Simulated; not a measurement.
Timings for GeAs: PBE, full CI and more

GeAs has 2 atoms, and is taken here with a charge of +1 and with spin multiplicity 5, which need not be its ground state. A run at the full CI/cc-pVDZ level (54 basis functions) took 39 s, on one NVIDIA H100 GPU and 2 threads of an AMD EPYC 7R13 (Zen 3). Every run below took under a minute.

Neighbour distances: Ge–As 2.41 Å. Single points, run with an electronic-structure code.

Method    Basis                   Energy (hartree)  Correlation energy (hartree)  Wall time  Hardware                                            Notes
PBE       cc-pVTZ (86 functions)  −4311.90397       –                             3.4 s      1 thread, Arm Neoverse V1                           unrestricted
r²SCAN    cc-pVTZ (86 functions)  −4312.52774       –                             9.0 s      1 thread, Arm Neoverse V1                           unrestricted
HF        cc-pVTZ (86 functions)  −4309.33109       –                             2.5 s      1 thread, Arm Neoverse V1                           unrestricted
B3LYP     cc-pVTZ (86 functions)  −4312.63721       –                             6.0 s      1 thread, Arm Neoverse V1                           unrestricted
HSE06     cc-pVTZ (86 functions)  −4312.02471       –                             6.5 s      1 thread, Arm Neoverse V1                           unrestricted
PBE0      cc-pVTZ (86 functions)  −4312.02105       –                             4.1 s      1 thread, Arm Neoverse V1                           unrestricted
B2PLYP    cc-pVTZ (86 functions)  −4311.73229       –                             5.5 s      1 thread, Arm Neoverse V1                           28 frozen orbitals; unrestricted
RPA@PBE   cc-pVTZ (86 functions)  −4309.57008       −0.27469                      4.9 s      1 thread, Arm Neoverse V1                           28 frozen orbitals; unrestricted
CCSD(T)   cc-pVTZ (86 functions)  −4309.48975       −0.15866                      12 s       1 thread, Arm Neoverse V1                           28 frozen orbitals; unrestricted
CCSDT(Q)  cc-pVTZ (86 functions)  −4309.49136       −0.16026                      50 s       1 thread, Arm Neoverse V1                           28 frozen orbitals; unrestricted
CCSDTQ    cc-pVDZ (54 functions)  −4309.32019       −0.13228                      19 s       1 × NVIDIA H100 + 2 threads, AMD EPYC 7R13 (Zen 3)  28 frozen orbitals; unrestricted
full CI   cc-pVDZ (54 functions)  −4309.31939       –                             39 s       1 × NVIDIA H100 + 2 threads, AMD EPYC 7R13 (Zen 3)  28 frozen orbitals; restricted open-shell

No ratio to PBE/cc-pVTZ is drawn for the higher levels, because of different hardware or settings or searches for a lower state. CCSDT(Q)/cc-pVTZ lies 1.61 millihartree below CCSD(T)/cc-pVTZ.

Another geometry was used too. Neighbour distances: Ge–As 2.53 Å. Single points, run with an electronic-structure code. Settings: unrestricted. Each run used 1 thread of an Arm Neoverse V1.

Method  Basis                   Energy (hartree)  Correlation energy (hartree)  Wall time  Notes
PBE     cc-pVTZ (86 functions)  −4311.91005       –                             4.0 s
MP2     6-31G* (70 functions)   −4308.78061       −0.09842                      3.7 s      28 frozen orbitals

No ratio is drawn from the two times, since the runs differ in settings.

The full CI/cc-pVDZ run was launched with:
    dft run in.yaml --threads 2 --pin off --events-out ev --progress --plain --max-ram 24576MiB --backend cuda --devices 0, --max-vram 18GiB

Each time is the wall time of a single run on a host shared with other jobs, which makes it rough. Other jobs may have used the GPU too. The program was a development build of December 2026, and later builds may differ in speed. Unless noted, its times include a search for a lower state from other starts. The results hold for the settings shown, and need not be converged.
